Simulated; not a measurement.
# Timings for C2H4Be: r²SCAN, CCSD(T) and more

C2H4Be (SMILES [Be]1[CH2][CH2]1) has 7 atoms, and is taken here as neutral and with spin multiplicity 1. A run at the CCSD(T)/def2-TZVPP level (137 basis functions) took 16 s, on 1 thread of an Arm Neoverse V1. Every run below took under a minute.

Neighbour distances: C–C 1.57 Å, Be–C 1.67 Å, C–H 1.09 Å. Single points, computed with an electronic-structure code. Hardware for each run: 1 thread of an Arm Neoverse V1.

| Method | Basis | Energy (hartree) | Wall time | Notes |
| --- | --- | --- | --- | --- |
| r²SCAN-D4 | def2-SVP (57 functions) | −93.11172 | 1.2 s | no search from other starts |
| HF | STO-3G (19 functions) | −91.44348 | 0.08 s |  |

No ratio is drawn from the two times, since the runs differ in settings.

Another geometry was used too. Neighbour distances: C–C 1.64 Å, Be–C 1.62 Å, C–H 1.10 Å. Single point, run with an electronic-structure code. Settings: def2-TZVPP (137 functions). CCSD(T) (2 frozen orbitals) took 16 s on 1 thread of an Arm Neoverse V1. Result: energy −93.07888 hartree, correlation energy −0.46357 hartree.

The CCSD(T)/def2-TZVPP run was launched with `dft run input.yaml --threads 1 --pin off --max-ram 2610MiB --events-out events.jsonl --progress --plain --runs-dir runs`.

Times are wall-clock times, each measured once on a shared host, where other jobs can slow it. The program was a development build of December 2026, and later builds may differ in speed. Unless noted, its times include a search for a lower state from other starts. Results belong to these settings; their convergence is not shown here.
